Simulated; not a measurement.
# What r²SCAN and HSE06 cost for AgGa31N32

The system is a supercell of composition AgGa31N32. A run at the HSE06 level (64 atoms, 1×1×1 shifted k mesh) needed 24 s, on one NVIDIA GB200 GPU and 8 threads of an Arm Neoverse V2. Every run below took under a minute.

Cell: 64 atoms, edges of 8.996 Å, angles of 90°, 11.38 Å³ per atom. Single points with forces, populations and analysis of states, computed with an electronic-structure code. Settings: a 1×1×1 shifted k mesh; no spin polarisation; symmetry off. Each run used one NVIDIA GB200 GPU and 8 threads of an Arm Neoverse V2.

| Method | Basis | Gap (eV) | Largest force (eV/Å) | Wall time |
| --- | --- | --- | --- | --- |
| r²SCAN | PAW, 500 eV | none | 0.228 | 3.7 s |
| HSE06 | PAW, 420 eV | 0.64 | 0.215 | 24 s |

No cost ratio is given, since the runs differ in settings.

The HSE06 run was launched with `dft run in.yaml --threads 8 --pin off --max-ram 118750MiB --runs-dir r --events-out ev --progress --plain --backend cuda --devices 0, --max-vram 170GiB`.

Each time is the wall time of a single run on a host shared with other jobs, which makes it rough. Other jobs may have used the GPU too. The times of the program are those of a development build of December 2026. Gaps lie between the cell's highest filled and lowest empty level on the k mesh. The 1×1×1 mesh is coarse, and a denser one would cost more. Results belong to these settings; their convergence is not shown here.
